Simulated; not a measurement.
Zn36O35F at 3 levels of theory: results, times and hardware

The system is a supercell of composition Zn36O35F with a charge of +1 per cell. A run at the HSE06 level (72 atoms, 1×1×1 k mesh) took 3.6 min, on 8 threads of an Intel Xeon at 2.5 GHz (Skylake/Cascade Lake), building on an earlier run. Every run below took under five minutes.

Cell: 72 atoms, edges of 9.840, 9.840 and 10.588 Å, angles of 90°, 90° and 120°, 12.33 Å³ per atom. Single points with forces, run with an electronic-structure code. Settings: no spin polarisation.

Method  Basis                         k mesh         Gap (eV)  Largest force (eV/Å)  Wall time  Hardware                                                 Notes
PBE     PAW (an earlier set), 420 eV  2×2×2 shifted  1.61      0.041                 1.7 min    8 threads, Intel Xeon at 2.5 GHz (Skylake/Cascade Lake)  started from an earlier run; also populations and analysis of states
r²SCAN  PAW (an earlier set), 500 eV  2×2×2 shifted  1.97      0.059                 3.2 min    8 threads, Intel Xeon at 2.5 GHz (Skylake/Cascade Lake)
HSE06   PAW (an earlier set), 420 eV  1×1×1          2.44      0.091                 3.6 min    8 threads, Intel Xeon at 2.5 GHz (Skylake/Cascade Lake)  started from an earlier run; also populations and analysis of states
HSE06   PAW (an earlier set), 420 eV  1×1×1          2.44      0.091                 9.6 s      1 × NVIDIA H100 + 4 threads, AMD EPYC 7R13 (Zen 3)       started from an earlier run; also populations and analysis of states

No ratio to PBE is drawn for r²SCAN, HSE06 (CPU) or HSE06 (GPU), since the runs differ in hardware or settings.

The HSE06 (CPU) run was launched with:
    dft run input.yaml --threads 8 --pin off --max-ram 19783MiB --backend cpu --events-out ev --progress --plain --runs-dir out

Times are wall-clock times, each measured once on a shared host, where other jobs can slow it. Other jobs may have used the GPU too. The program was a development build of December 2026, and later builds may differ in speed. Gaps lie between the cell's highest filled and lowest empty level on the k mesh. The 1×1×1 mesh is coarse, and a denser one would cost more. The results hold for the settings shown, and need not be converged.
